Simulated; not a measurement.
# How long does r²SCAN take for FeIr3?

The system is a crystal of composition FeIr3. A run at the r²SCAN level (4 atoms, 18×18×18 k mesh) took 4.1 min, on 4 threads of an Arm Neoverse V2. Every run below took under five minutes.

Cell: 4 atoms, space group I4/mmm, edges of 4.669 Å, angles of 131.6°, 131.6° and 70.8°, 13.92 Å³ per atom. Single points with forces, stress, bands on a path, DOS, Bader charges, populations and fields on a grid, computed with an electronic-structure code. Settings: an 18×18×18 k mesh; spin-polarised. Hardware for each run: 4 threads of an Arm Neoverse V2.
- PBE (plane waves to 420 eV with PAW; started from an earlier run): 76 s; no gap, pressure 0.0 GPa, net moment 2.97 μB
- r²SCAN (plane waves to 500 eV with PAW): 4.1 min; no gap, pressure −2.9 GPa, net moment 3.57 μB

No ratio is drawn from the two times, since the runs differ in settings.

The r²SCAN run was launched with `dft run input.yaml --threads 4 --pin off --max-ram 8192MiB --backend cpu --events-out ev --progress --plain --runs-dir out`.

Each time is the wall time of a single run on a host shared with other jobs, which makes it rough. The program was a development build of December 2026, and later builds may differ in speed. With spin, its times can include a search for a lower state. Some runs may not have reached the lowest state. The results hold for the settings shown, and need not be converged.
